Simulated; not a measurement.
# The cost of calculations on Zn16Sn17P32

The system is a supercell of composition Zn16Sn17P32 with a charge of +3 per cell. A run at the HSE06 level (65 atoms, 1×1×1 shifted k mesh) needed 55 s, on one NVIDIA GB200 GPU and 8 threads of an Arm Neoverse V2. Every run below took under a minute.

Cell: 65 atoms, edges of 11.244, 11.244 and 11.281 Å, angles of 90°, 21.94 Å³ per atom. Single point with forces, populations and analysis of states, computed with an electronic-structure code. Settings: plane waves to 420 eV with PAW; a 1×1×1 shifted k mesh; spin-polarised; symmetry off. HSE06 took 55 s on one NVIDIA GB200 GPU and 8 threads of an Arm Neoverse V2. Result: largest force 0.520 eV/Å.

At one k point in this cell, the results of HSE06 may be off. The forces show that the atoms are well away from equilibrium.

Starting cell: 65 atoms, edges of 11.244, 11.244 and 11.281 Å, angles of 90°, 21.94 Å³ per atom. Its atoms' positions may differ from those above. Relaxation of the atoms, computed with an electronic-structure code. Further output: populations. Settings: plane waves to 420 eV with PAW; a 1×1×1 shifted k mesh; spin-polarised; symmetry off. PBEsol took 9.8 s on one NVIDIA GB200 GPU and 8 threads of an Arm Neoverse V2. Result: gap 0.11 eV, net moment 0.99 μB.

The HSE06 run was launched with `dft run in.yaml --threads 8 --pin off --max-ram 118750MiB --runs-dir r --events-out ev --progress --plain --backend cuda --devices 0, --max-vram 170GiB`.

Times are wall-clock times, each measured once on a shared host, where other jobs can slow it. Other jobs may have used the GPU too. The program was a development build of December 2026, and later builds may differ in speed. With spin, its times can include a search for a lower state. Gaps lie between the cell's highest filled and lowest empty level on the k mesh. The results hold for the settings shown, and need not be converged.
